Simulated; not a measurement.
# What PBEsol and HSE06 cost for SnGe23O48

The system is a periodic cell of composition SnGe23O48. A run at the HSE06 level (72 atoms, 1×1×1 k mesh) finished in 13 s, on one NVIDIA GB200 GPU and 8 threads of an Arm Neoverse V2. Every run below took under a minute.

Cell: 72 atoms, space group Cmmm, edges of 8.886, 8.886 and 8.697 Å, angles of 90°, 9.54 Å³ per atom. Single point with forces, populations and analysis of states, run with an electronic-structure code. Settings: plane waves to 420 eV with PAW; a 1×1×1 k mesh; no spin polarisation. HSE06 took 13 s on one NVIDIA GB200 GPU and 8 threads of an Arm Neoverse V2. Result: gap 3.48 eV, largest force 0.144 eV/Å.

Starting cell: 72 atoms, edges of 8.897, 8.897 and 8.712 Å, angles of 90°, 9.58 Å³ per atom. Relaxation of the atoms and part of the cell, computed with an electronic-structure code. Further output: populations. Settings: plane waves to 420 eV with PAW; a 1×1×1 shifted k mesh; no spin polarisation; symmetry off. PBEsol took 5.7 s on one NVIDIA GB200 GPU and 8 threads of an Arm Neoverse V2. Result: relaxed volume 9.54 Å³/atom, gap 2.82 eV.

The HSE06 run was launched with `dft run in.yaml --threads 8 --pin off --max-ram 118750MiB --runs-dir r --events-out ev --progress --plain --backend cuda --devices 0, --max-vram 170GiB`.

Each time is the wall time of a single run on a host shared with other jobs, which makes it rough. Other jobs may have used the GPU too. The times of the program are those of a development build of December 2026. Gaps are read on the k mesh, which can miss the band edges. The 1×1×1 mesh is coarse, and a denser one would cost more. Results belong to these settings; their convergence is not shown here.
